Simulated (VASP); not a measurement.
# SrCaGe: results and run times by method

The system is a crystal of composition SrCaGe. A relaxation of cell and atoms at the r²SCAN level (3 atoms, 6×6×4 k mesh) needed 12 min in VASP, with 1 MPI rank on an Intel Xeon 6975P-C (Granite Rapids).

Starting cell: 3 atoms, space group P-6m2, edges of 4.602, 4.602 and 5.057 Å, angles of 90°, 90° and 120°, 30.92 Å³ per atom. Relaxation of cell and atoms, computed with VASP 6.6.1. Settings: plane waves to 550 eV with PAW (Ca_sv, Ge_d, Sr_sv); a 6×6×4 k mesh; no spin polarisation. r²SCAN took 12 min with 1 MPI rank on an Intel Xeon 6975P-C (Granite Rapids). Result: relaxed volume 32.47 Å³/atom, no gap.

The time of r²SCAN includes a first relaxation with PBE, which took 3.0 min.

Starting cell: 3 atoms, space group P-6m2, edges of 4.629, 4.629 and 5.114 Å, angles of 90°, 90° and 120°, 31.64 Å³ per atom. Relaxation of cell and atoms, computed with VASP 6.6.1. Settings: plane waves to 500 eV with PAW (Ca_sv, Ge_d, Sr_sv); a 12×12×8 k mesh; no spin polarisation. PBE took 10 min with 1 MPI rank on an Intel Xeon Platinum 8559C (Emerald Rapids). Result: relaxed volume 32.74 Å³/atom, no gap.

Each step of the r²SCAN run was launched with `mpirun -np 1 vasp_std > vasp.out`.

Each time is the wall time of a single run on a shared host, where other jobs can slow it. The results hold for the settings shown, and need not be converged.
